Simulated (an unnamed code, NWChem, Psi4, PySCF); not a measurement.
CH5N at 19 levels of theory: results, times and hardware

CH5N has 7 atoms, and is taken here with a charge of −1 and with spin multiplicity 2. A run at the CCSD(T)/aug-cc-pVDZ level (91 basis functions) needed 79 s in the unnamed code, on 1 thread of an Arm Neoverse V1.

Neighbour distances: C–N 1.45 Å, N–H 1.01 Å, C–H 1.09 to 1.10 Å. Single points, run with the unnamed code. Settings: unrestricted. Each run used 1 thread of an Arm Neoverse V1.

Method    Basis                       Energy (hartree)  Correlation energy (hartree)  Wall time  Notes
PBE       aug-cc-pVDZ (91 functions)  −95.71975         –                             16 s
revPBE    aug-cc-pVDZ (91 functions)  −95.82092         –                             20 s
r²SCAN    aug-cc-pVDZ (91 functions)  −95.78376         –                             28 s
HF        aug-cc-pVDZ (91 functions)  −95.19539         –                             14 s
B3LYP     aug-cc-pVDZ (91 functions)  −95.85254         –                             45 s
HSE06     aug-cc-pVDZ (91 functions)  −95.72629         –                             39 s
ωB97M-V   aug-cc-pVDZ (91 functions)  −95.77877         –                             97 s
B2PLYP    aug-cc-pVDZ (91 functions)  −95.73736         –                             21 s       2 frozen orbitals
MP2       aug-cc-pVDZ (91 functions)  −95.54426         −0.34887                      12 s       2 frozen orbitals
RPA@PBE   aug-cc-pVDZ (91 functions)  −95.76794         −0.59005                      27 s       2 frozen orbitals
CCSD(T)   aug-cc-pVDZ (91 functions)  −95.58576         −0.39037                      79 s       2 frozen orbitals
CCSDT     STO-3G (15 functions)       −93.57211         −0.12826                      1.1 s      2 frozen orbitals
CCSDT(Q)  STO-3G (15 functions)       −93.57220         −0.12836                      1.4 s      2 frozen orbitals
CCSDTQ    STO-3G (15 functions)       −93.57221         −0.12837                      62 s       2 frozen orbitals
full CI   STO-3G (15 functions)       −93.57221         –                             33 s       2 frozen orbitals

No ratio to PBE/aug-cc-pVDZ is drawn for the higher levels, because of different settings or searches for a lower state. The highest filled level lies above zero in at least one run, where the extra charge is then held only by the finite basis. MP2/aug-cc-pVDZ gives 89 % of the correlation energy of CCSD(T)/aug-cc-pVDZ.

The geometry is the same as above. Single points, run with Psi4 1.11. Settings: aug-cc-pVDZ (91 functions); unrestricted.

Method      Energy (hartree)  Correlation energy (hartree)  Hardware                                                Notes
PBE         −95.71975         –                             1 thread, Intel Xeon at 2.5 GHz (Skylake/Cascade Lake)  also forces
HF          −95.19539         –                             1 thread, Intel Xeon 6975P-C (Granite Rapids)
HSE06       −95.73946         –                             1 thread, AMD EPYC 9R45 (Zen 5)
DSD-PBEP86  −95.64093         –                             1 thread, Intel Xeon at 2.5 GHz (Skylake/Cascade Lake)  2 frozen orbitals; density fitting for correlation
MP2         −95.54426         −0.34887                      1 thread, Intel Xeon 6975P-C (Granite Rapids)           2 frozen orbitals
MP3         −95.56933         −0.37394                      1 thread, Intel Xeon at 2.5 GHz (Skylake/Cascade Lake)  2 frozen orbitals
CCSD        −95.57421         −0.37882                      1 thread, Intel Xeon 6975P-C (Granite Rapids)           2 frozen orbitals

The highest filled level lies above zero in at least one run, where the extra charge is then held only by the finite basis. MP2 gives 92 % of the correlation energy of CCSD.

The geometry is the same as above. Single points, run with PySCF 2.14.0. Settings: aug-cc-pVDZ (91 functions); unrestricted. Each run used 1 thread of an Arm Neoverse V1.

Method   Energy (hartree)  Correlation energy (hartree)  Notes
PBE      −95.71975         –
r²SCAN   −95.78376         –
B3LYP    −95.85254         –
B2PLYP   −95.73736         –                             2 frozen orbitals
CCSD(T)  −95.58576         −0.39037                      2 frozen orbitals

The highest filled level lies above zero in at least one run, where the extra charge is then held only by the finite basis.

The geometry is the same as above. Single points, run with NWChem 7.3.0. Settings: aug-cc-pVDZ (91 functions); unrestricted.

Method  Energy (hartree)  Correlation energy (hartree)  Hardware                                       Notes
PBE     −95.71975         –                             1 thread, AMD EPYC 7R43 (Zen 3)
r²SCAN  −95.78374         –                             1 thread, AMD EPYC 7R43 (Zen 3)
HF      −95.19539         –                             1 thread, Intel Xeon 6975P-C (Granite Rapids)
ωB97X   −95.81017         –                             1 thread, Intel Xeon 6975P-C (Granite Rapids)
B2PLYP  −95.73736         –                             1 thread, Intel Xeon 6975P-C (Granite Rapids)  2 frozen orbitals
MP2     −95.54426         −0.34887                      1 thread, Intel Xeon 6975P-C (Granite Rapids)  2 frozen orbitals

The highest filled level lies above zero in at least one run, where the extra charge is then held only by the finite basis.

The CCSD(T)/aug-cc-pVDZ (unnamed code) run was launched with:
    dft run run.yaml --threads 1 --pin off --max-ram 3480MiB --events-out events.jsonl --progress --plain --runs-dir runs

Times are wall-clock times, each measured once on a host shared with other jobs, which makes it rough. The times of the unnamed code are those of a development build of December 2026. Unless noted, its times include a search for a lower state from other starts. The results hold for the settings shown, and need not be converged.
